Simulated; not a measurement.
# What r²SCAN and HSE06 cost for Li64HO32

The system is a supercell of composition Li64HO32 with a charge of +1 per cell. A run at the HSE06 level (97 atoms, 1×1×1 shifted k mesh) finished in 11 s, on one NVIDIA GB200 GPU and 8 threads of an Arm Neoverse V2. Every run below took under a minute.

Cell: 97 atoms, edges of 9.160 Å, angles of 90°, 7.92 Å³ per atom. Single points with forces, populations and analysis of states, run with an electronic-structure code. Settings: a 1×1×1 shifted k mesh; no spin polarisation; symmetry off. Each run used one NVIDIA GB200 GPU and 8 threads of an Arm Neoverse V2.

| Method | Basis | Gap (eV) | Largest force (eV/Å) | Wall time |
| --- | --- | --- | --- | --- |
| r²SCAN | PAW, 500 eV | 5.62 | 0.659 | 3.5 s |
| HSE06 | PAW, 420 eV | 6.66 | 0.876 | 11 s |

No cost ratio is given, since the runs differ in settings. The forces show that the atoms are well away from equilibrium.

The HSE06 run was launched with `dft run in.yaml --threads 8 --pin off --max-ram 118750MiB --runs-dir r --events-out ev --progress --plain --backend cuda --devices 0, --max-vram 170GiB`.

Times are wall-clock times, each measured once on a host shared with other jobs, which makes it rough. Other jobs may have used the GPU too. The times of the program are those of a development build of December 2026. Gaps lie between the cell's highest filled and lowest empty level on the k mesh. The results hold for the settings shown, and need not be converged.
